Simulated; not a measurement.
# The cost of calculations on C2H4Br2

C2H4Br2 has 8 atoms, and is taken here with a charge of +1 and with spin multiplicity 2. A run at the CCSD(T)/def2-SVP level (112 basis functions) finished in 7.7 min, on 1 thread of an Arm Neoverse V2.

Neighbour distances: C–Br 1.94 Å, C–C 1.50 Å, C–H 1.09 Å. Single points, computed with an electronic-structure code. Settings: def2-SVP (112 functions); unrestricted. Each run used 1 thread of an Arm Neoverse V2.

| Method | Energy (hartree) | Correlation energy (hartree) | Wall time | Notes |
| --- | --- | --- | --- | --- |
| BLYP | −5225.89472 | – | 35 s |  |
| PBE | −5225.00921 | – | 37 s |  |
| r²SCAN | −5225.81635 | – | 1.7 min |  |
| HF | −5221.84342 | – | 65 s |  |
| B3LYP | −5225.93561 | – | 62 s |  |
| BHLYP | −5225.79747 | – | 48 s |  |
| PBE0 | −5225.18761 | – | 58 s |  |
| MP2 | −5222.56965 | −0.72623 | 57 s | 20 frozen orbitals |
| CCSD(T) | −5222.62802 | −0.78460 | 7.7 min | 20 frozen orbitals |

No ratio to PBE is drawn for the higher levels, because of different settings or searches for a lower state. MP2 gives 93 % of the correlation energy of CCSD(T). The T1 diagnostic reaches 0.045, so coupled cluster is less dependable here than usual.

The CCSD(T) run was launched with `dft run job.yaml --threads 1 --pin off --max-ram 3480MiB --events-out events.jsonl --progress --plain --runs-dir runs`.

Times are wall-clock times, each measured once on a shared host, where other jobs can slow it. The times of the program are those of a development build of December 2026. Unless noted, its times include a search for a lower state from other starts. Results belong to these settings; their convergence is not shown here.
